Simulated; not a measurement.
WCrN2 at 2 levels of theory: results, times and hardware

The system is a crystal of composition WCrN2. A run at the r²SCAN level (4 atoms, 12×12×6 k mesh) needed 93 s, on 1 thread of an Arm Neoverse V2.

Cell: 4 atoms, space group P3m1, edges of 3.008, 3.008 and 5.725 Å, angles of 90°, 90° and 120°, 11.22 Å³ per atom. Single points with forces, stress and populations, computed with an electronic-structure code. Settings: a 12×12×6 k mesh; spin-polarised. Each run used 1 thread of an Arm Neoverse V2.

Method  Basis        Gap (eV)  Pressure (GPa)  Largest force (eV/Å)  Net moment (μB)  Wall time  Notes
PBE     PAW, 420 eV  none      0.0             0.003                 1.82             2.4 min    also bands on a path, DOS, Bader charges and fields on a grid
r²SCAN  PAW, 500 eV  none      −2.1            0.215                 2.03             93 s

No ratio is drawn from the two times, since the runs differ in settings.

The r²SCAN run was launched with:
    dft run input.yaml --threads 1 --pin off --max-ram 2560MiB --backend cpu --events-out ev --progress --plain --runs-dir out

Times are wall-clock times, each measured once on a shared host, where other jobs can slow it. The program was a development build of December 2026, and later builds may differ in speed. With spin, its times can include a search for a lower state. Some runs may not have reached the lowest state. The results hold for the settings shown, and need not be converged.
